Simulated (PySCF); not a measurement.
# C7H12BrF at 2 levels of theory: results, times and hardware

C7H12BrF (SMILES CC(Br)C=CC(C)CF) has 21 atoms, and is taken here as neutral and with spin multiplicity 1. A run at the PBE0/def2-SVP level (204 basis functions) took 20 s in PySCF, on 1 thread of an Arm Neoverse V1.

Neighbour distances: C–Br 2.00 Å, C–F 1.37 Å, C–C 1.32 to 1.53 Å, C–H 1.08 to 1.09 Å. Single point, run with PySCF 2.14.0 (with in-house routines). Settings: def2-SVP (204 functions); density fitting. PBE0 took 20 s on 1 thread of an Arm Neoverse V1. Result: energy −2946.64039 hartree, HOMO–LUMO gap 6.71 eV, dipole 2.58 D.

The geometry is the same as above. NMR calculation, run with PySCF 2.14.0 (with in-house routines). Settings: 6-31G* (168 functions); density fitting. KT2 took 46 s on 1 thread of an Arm Neoverse V1. Result: mean C shielding 126.9 ppm, mean H shielding 29.28 ppm, HOMO–LUMO gap 4.50 eV.

Times are wall-clock times, each measured once on a shared host, where other jobs can slow it. Results belong to these settings; their convergence is not shown here.
